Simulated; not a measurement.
MoH: results and run times by method

MoH has 2 atoms, and is taken here with a charge of +1 and with spin multiplicity 3, which need not be its ground state. A run at the B2PLYP/def2-QZVPP level (111 basis functions) finished in 8.0 s, on one NVIDIA H100 GPU and 2 threads of an AMD EPYC 7R13 (Zen 3). Every run below took under five minutes.

Neighbour distances: Mo–H 1.66 Å. The geometry need not be a minimum. Single points, run with an electronic-structure code. Settings: core potential.

Method          Basis                       Energy (hartree)  Correlation energy (hartree)  Wall time  Hardware                                            Notes
PBE             def2-SVP (36 functions)     −68.36051         –                             26 s       1 thread, Arm Neoverse V1                           unrestricted
B97M-V          def2-SVP (36 functions)     −68.35316         –                             77 s       1 thread, Arm Neoverse V1                           unrestricted
r²SCAN          def2-SVP (36 functions)     −68.38070         –                             23 s       1 thread, Arm Neoverse V1                           unrestricted
HF              def2-SVP (36 functions)     −67.77802         –                             1.5 s      1 thread, Arm Neoverse V1                           unrestricted
B3LYP           def2-SVP (36 functions)     −68.37815         –                             11 s       1 thread, Arm Neoverse V1                           unrestricted
HSE06           def2-SVP (36 functions)     −68.34017         –                             12 s       1 thread, Arm Neoverse V1                           unrestricted
PBE0            def2-SVP (36 functions)     −68.34135         –                             8.0 s      1 thread, Arm Neoverse V1                           unrestricted
B2PLYP          def2-SVP (36 functions)     −68.16702         –                             13 s       1 thread, Arm Neoverse V1                           4 frozen orbitals; unrestricted
B2PLYP          def2-QZVPP (111 functions)  −68.20584         –                             8.0 s      1 × NVIDIA H100 + 2 threads, AMD EPYC 7R13 (Zen 3)  4 frozen orbitals; unrestricted
MP2             def2-SVP (36 functions)     −67.98178         −0.20374                      2.3 s      1 thread, Arm Neoverse V1                           no frozen orbitals; unrestricted; density fitting
RPA@PBE         def2-SVP (36 functions)     −67.93096         −0.16934                      24 s       1 thread, Arm Neoverse V1                           4 frozen orbitals; unrestricted
SC-NEVPT2(4,4)  def2-SVP (36 functions)     −67.82293         –                             3.2 s      1 thread, Arm Neoverse V1                           frozen core; restricted open-shell
CCSD(T)         def2-SVP (36 functions)     −67.84351         −0.10046                      12 s       1 thread, Arm Neoverse V1                           4 frozen orbitals; restricted open-shell; also forces
CCSDT(Q)        def2-SVP (36 functions)     −67.84747         −0.10442                      24 s       1 thread, Arm Neoverse V1                           4 frozen orbitals; restricted open-shell
full CI         def2-SVP (36 functions)     −67.84774         –                             4.0 min    1 thread, Arm Neoverse V1                           4 frozen orbitals; restricted open-shell

No ratio to PBE/def2-SVP is drawn for the higher levels, because of different hardware or settings or searches for a lower state. ⟨S²⟩ of the unrestricted determinant reaches 3.02, against 2.00 for a pure spin state. CCSDT(Q)/def2-SVP lies 3.96 millihartree below CCSD(T)/def2-SVP.

The B2PLYP/def2-QZVPP run was launched with:
    dft run in.yaml --threads 2 --pin off --events-out ev --progress --plain --max-ram 24576MiB --backend cuda --devices 0, --max-vram 18GiB

Each time is the wall time of a single run on a shared host, where other jobs can slow it. Other jobs may have used the GPU too. The program was a development build of December 2026, and later builds may differ in speed. Unless noted, its times include a search for a lower state from other starts. Results belong to these settings; their convergence is not shown here.
